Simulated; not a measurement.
# Timings for B7P6Cl3: PBE and PBE0

B7P6Cl3 has 16 atoms, and is taken here with a charge of +1 and with spin multiplicity 2. A run at the PBE0-D4/def2-SVP level (260 basis functions) took 32 s, on 4 threads of an AMD EPYC 7B13 (Zen 3). Every run below took under a minute.

Neighbour distances: P–P 2.20 to 2.21 Å, B–Cl 1.71 to 1.76 Å, B–P 1.73 to 2.06 Å, B–B 1.66 to 2.01 Å. Single points, run with an electronic-structure code. Settings: def2-SVP (260 functions); unrestricted; no search from other starts. Each one ran with 4 threads of an AMD EPYC 7B13 (Zen 3).
- PBE-D4 (started from an earlier run): 13 s; energy −3599.64086 hartree
- PBE0-D4: 32 s; energy −3599.92449 hartree

No ratio is drawn from the two times, since the runs differ in settings.

The PBE0-D4 run was launched with `dft run in.yaml --threads 4 --pin off --events-out ev --progress --plain --max-ram 6963MiB`.

Each time is the wall time of a single run on a host shared with other jobs, which makes it rough. The times of the program are those of a development build of December 2026. Results belong to these settings; their convergence is not shown here.
